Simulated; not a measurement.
How long does r²SCAN take for Ge2Sb2Te5?

The system is a crystal of composition Ge2Sb2Te5. A relaxation of cell and atoms at the r²SCAN+rVV10 level (9 atoms, 10×10×2 k mesh) took 94 s, on 8 threads of an Intel Xeon 6975P-C (Granite Rapids).

Starting cell: 9 atoms, space group R-3m, edges of 4.250, 4.250 and 17.523 Å, angles of 97°, 83° and 120°, 30.16 Å³ per atom. Relaxations of cell and atoms, computed with an electronic-structure code. Settings: a 10×10×2 k mesh; no spin polarisation.

Method        Basis                         Relaxed volume (Å³/atom)  Gap (eV)  Wall time  Hardware
PBE           PAW (an earlier set), 420 eV  31.68                     0.66      38 s       8 threads, AMD EPYC 9R45 (Zen 5)
PBEsol        PAW (an earlier set), 420 eV  29.35                     0.27      24 s       8 threads, AMD EPYC 9R45 (Zen 5)
r²SCAN+rVV10  PAW (an earlier set), 500 eV  30.16                     0.42      94 s       8 threads, Intel Xeon 6975P-C (Granite Rapids)

No ratio to PBE is drawn for r²SCAN+rVV10, since the runs differ in hardware and settings.

The r²SCAN+rVV10 run was launched with:
    dft run input.yaml --threads 8 --pin off --max-ram 20480MiB --backend cpu --events-out ev --progress --plain --runs-dir out

Each time is the wall time of a single run on a shared host, where other jobs can slow it. The times of the program are those of a development build of December 2026. Gaps are read on the k mesh, which can miss the band edges. The results hold for the settings shown, and need not be converged.
